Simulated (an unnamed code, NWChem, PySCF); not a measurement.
# How long does CCSD(T) take for C2H5AlS?

C2H5AlS (SMILES C=[C]([AlH2])S) has 9 atoms, and is taken here as neutral and with spin multiplicity 1. A run at the CCSD(T)/def2-TZVPP level (216 basis functions) needed 57 s in the unnamed code, on 2 threads of an Arm Neoverse V2.

Neighbour distances include: C–S 1.76 Å, Al–C 1.94 Å, C–C 1.34 Å, S–H 1.34 Å. Single points, run with the unnamed code. Hardware for each run: 2 threads of an Arm Neoverse V2.

| Method | Basis | Energy (hartree) | Correlation energy (hartree) | HOMO–LUMO gap (eV) | Dipole (D) | Wall time | Notes |
| --- | --- | --- | --- | --- | --- | --- | --- |
| LDA | def2-TZVPP (216 functions) | −716.67053 | – | 2.82 | – | 1.4 s |  |
| revPBE-D4 | def2-TZVPP (216 functions) | −719.72367 | – | 2.96 | – | 2.3 s |  |
| B97M-V | def2-TZVPP (216 functions) | −719.69983 | – | 3.24 | – | 9.5 s |  |
| r²SCAN-D4 | def2-TZVPP (216 functions) | −719.74599 | – | 3.33 | 0.71 | 5.5 s | also forces |
| BHLYP-D4 | def2-TZVPP (216 functions) | −719.80796 | – | 6.43 | – | 3.2 s |  |
| HSE06-D4 | def2-TZVPP (216 functions) | −719.48221 | – | 3.97 | – | 3.4 s |  |
| PBE0-D4 | def2-TZVPP (216 functions) | −719.50092 | – | 4.73 | – | 3.1 s |  |
| B2PLYP | def2-TZVPP (216 functions) | −719.53143 | – | – | – | 5.5 s | 12 frozen orbitals |
| MP2 | def2-QZVPP (404 functions) | −718.75250 | −0.62305 | – | – | 20 s | 12 frozen orbitals |
| RPA@PBE | def2-TZVPP (216 functions) | −719.07045 | −1.01216 | – | – | 5.5 s | 12 frozen orbitals |
| CCSD(T) | def2-TZVPP (216 functions) | −718.76355 | −0.65619 | – | – | 57 s | 12 frozen orbitals |

With matching settings and hardware, B2PLYP/def2-TZVPP took about 4.1 times as long as LDA/def2-TZVPP, RPA@PBE/def2-TZVPP about 4.1 times and CCSD(T)/def2-TZVPP about 42 times. No ratio to LDA/def2-TZVPP is drawn for r²SCAN-D4/def2-TZVPP or MP2/def2-QZVPP, since the runs differ in settings.

Neighbour distances include: C–S 1.76 Å, Al–C 1.94 Å, C–C 1.34 Å, S–H 1.34 Å. Single points, run with PySCF 2.14.0. Hardware for each run: 1 thread of an Arm Neoverse V1.

| Method | Basis | Energy (hartree) | Correlation energy (hartree) | HOMO–LUMO gap (eV) | Dipole (D) | Notes |
| --- | --- | --- | --- | --- | --- | --- |
| TPSS | STO-3G (33 functions) | −711.58135 | – | 4.19 | 1.35 | also forces |
| B3LYP | 6-31G* (74 functions) | −719.79478 | – | 4.21 | 0.90 | also forces |
| MP2 | 6-31G* (74 functions) | −718.43561 | −0.42050 | – | – | 12 frozen orbitals; also forces |
| CCSD(T) | 6-31G** (89 functions) | −718.54277 | −0.51793 | – | – | 12 frozen orbitals |

The geometry is the same as just above. Single points, computed with NWChem 7.3.0. Each one ran with 1 thread of an Intel Xeon Platinum 8259CL (Cascade Lake).

| Method | Basis | Energy (hartree) | Correlation energy (hartree) | HOMO–LUMO gap (eV) | Dipole (D) | Notes |
| --- | --- | --- | --- | --- | --- | --- |
| B3LYP | 6-31G* (78 functions) | −719.80078 | – | 4.21 | 0.91 | Cartesian functions; also forces |
| CCSD(T) | 6-31G** (89 functions) | −718.54276 | −0.51793 | – | – | 12 frozen orbitals |

The CCSD(T)/def2-TZVPP run was launched with `dft run in.yaml --threads 2 --pin off --events-out ev --progress --plain --max-ram 4352MiB`.

Times are wall-clock times, each measured once on a shared host, where other jobs can slow it. The unnamed code was a development build of December 2026, and later builds may differ in speed. Unless noted, its times include a search for a lower state from other starts. The results hold for the settings shown, and need not be converged.
